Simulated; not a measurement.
# Timings for GeNO2F: HF and r²SCAN

GeNO2F (SMILES O=N[O][Ge][F]) has 5 atoms, and is taken here as neutral and with spin multiplicity 3, which need not be its ground state. A run at the r²SCAN-D4/def2-SVP level (88 basis functions) took 1.8 s, on 2 threads of an Intel Xeon 6975P-C (Granite Rapids). Every run below took under ten seconds.

Neighbour distances: Ge–F 1.79 Å, Ge–O 1.97 Å, N–O 1.24 to 1.28 Å. Single points, computed with an electronic-structure code. Settings: unrestricted. Each run used 2 threads of an Intel Xeon 6975P-C (Granite Rapids).
- r²SCAN-D4 (def2-SVP, 88 functions; no search from other starts): 1.8 s; energy −2381.30075 hartree
- HF (STO-3G, 38 functions): 1.2 s; energy −2351.08988 hartree

No cost ratio is given, since the runs differ in settings.

The r²SCAN-D4/def2-SVP run was launched with `dft run input.yaml --threads 2 --pin off --max-ram 4350MiB --events-out events.jsonl --progress --plain --runs-dir runs`.

Each time is the wall time of a single run on a shared host, where other jobs can slow it. The program was a development build of December 2026, and later builds may differ in speed. Unless noted, its times include a search for a lower state from other starts. Results belong to these settings; their convergence is not shown here.
